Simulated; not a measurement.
# Timings for SiC3: PBE and r²SCAN

The system is a crystal of composition SiC3. A run at the r²SCAN level (16 atoms, 6×6×4 k mesh) took 26 s, on 1 thread of an Arm Neoverse V2. Every run below took under five minutes.

Cell: 16 atoms, space group P6_3/mmc, edges of 5.635, 5.635 and 7.271 Å, angles of 90°, 90° and 120°, 12.50 Å³ per atom. Single points with forces and stress, computed with an electronic-structure code. Settings: a 6×6×4 k mesh; no spin polarisation. Each run used 1 thread of an Arm Neoverse V2.
- PBE (plane waves to 420 eV with PAW; also bands on a path, DOS and populations): 86 s; no gap, pressure 0.0 GPa, largest force 0.002 eV/Å
- r²SCAN (plane waves to 500 eV with PAW): 26 s; no gap, pressure −2.7 GPa, largest force 0.030 eV/Å

No cost ratio is given, since the runs differ in settings.

The r²SCAN run was launched with `dft run input.yaml --threads 1 --pin off --max-ram 2560MiB --backend cpu --events-out ev --progress --plain --runs-dir out`.

Each time is the wall time of a single run on a shared host, where other jobs can slow it. The times of the program are those of a development build of December 2026. The results hold for the settings shown, and need not be converged.
